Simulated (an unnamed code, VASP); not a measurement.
The cost of calculations on HgCd5Te6

The system is an interface cell of composition HgCd5Te6. A run at the HSE06 level (12 atoms, 4×4×1 k mesh) took 2.6 min in the unnamed code, on 7 threads of an Arm Neoverse V2.

Cell: 12 atoms, edges of 4.589, 4.589 and 19.480 Å, angles of 90°. Single point with forces, populations and analysis of states, run with the unnamed code. Settings: plane waves to 420 eV with PAW; a 4×4×1 k mesh; no spin polarisation. HSE06 took 2.6 min on 7 threads of an Arm Neoverse V2. Result: gap 1.29 eV, largest force 0.032 eV/Å.

The cell is the same as above. Single point with forces, stress and fields on a grid, run with VASP 6.6.1. Settings: plane waves to 400 eV with PAW (Cd, Hg, Te); a 6×6×1 k mesh; no spin polarisation; PBEsol with 1 MPI rank on an AMD EPYC (Zen 5). Result: gap 0.36 eV.

Each time is the wall time of a single run on a host shared with other jobs, which makes it rough. The unnamed code was a development build of December 2026, and later builds may differ in speed. Gaps lie between the cell's highest filled and lowest empty level on the k mesh. The results hold for the settings shown, and need not be converged.
